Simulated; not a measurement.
# Timings for BeZnSnH2S: HF and r²SCAN

BeZnSnH2S has 6 atoms, and is taken here as neutral and with spin multiplicity 1. A run at the r²SCAN-D4/def2-SVP level (94 basis functions) needed 5.4 s, on 1 thread of an Intel Xeon at 2.5 GHz (Skylake/Cascade Lake). Every run below took under a minute.

Neighbour distances include: Sn–S 2.25 Å, Be–Sn 2.63 Å, Be–Zn 2.22 Å, Be–S 2.18 Å. Single points, run with an electronic-structure code. Each one ran with 1 thread of an Intel Xeon at 2.5 GHz (Skylake/Cascade Lake).
- r²SCAN-D4 (def2-SVP, 94 functions; no search from other starts; core potential): 5.4 s; energy −2407.48857 hartree
- HF (STO-3G, 61 functions): 22 s; energy −8129.36381 hartree

No cost ratio is given, since the runs differ in settings.

The r²SCAN-D4/def2-SVP run was launched with `dft run input.yaml --threads 1 --pin off --max-ram 2610MiB --events-out events.jsonl --progress --plain --runs-dir runs`.

Times are wall-clock times, each measured once on a shared host, where other jobs can slow it. The program was a development build of December 2026, and later builds may differ in speed. Unless noted, its times include a search for a lower state from other starts. The results hold for the settings shown, and need not be converged.
